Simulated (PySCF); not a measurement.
# C7H12: results and run times by method

C7H12 (SMILES CC#CC(C)(C)C) has 19 atoms, and is taken here as neutral and with spin multiplicity 1. An NMR calculation at the PBE0/pcSseg-1 level (179 basis functions) took 24 s in PySCF, on 1 thread of an Arm Neoverse V1. Every run below took under a minute.

Neighbour distances: C–C 1.20 to 1.53 Å, C–H 1.09 Å. NMR calculations with field gradients, computed with PySCF 2.14.0 (with in-house routines). Settings: density fitting. Each run used 1 thread of an Arm Neoverse V1.
- LDA (pcSseg-1, 179 functions): 29 s; mean C shielding 137.3 ppm, mean H shielding 29.83 ppm, HOMO–LUMO gap 6.48 eV
- OLYP (MINI, 47 functions): 8.1 s; mean C shielding 184.3 ppm, mean H shielding 29.38 ppm, HOMO–LUMO gap 7.41 eV
- PBE0 (pcSseg-1, 179 functions): 24 s; mean C shielding 142.9 ppm, mean H shielding 30.30 ppm, HOMO–LUMO gap 8.55 eV

No ratio to LDA/pcSseg-1 is drawn for PBE0/pcSseg-1, since the runs differ in settings.

Times are wall-clock times, each measured once on a shared host, where other jobs can slow it. The results hold for the settings shown, and need not be converged.
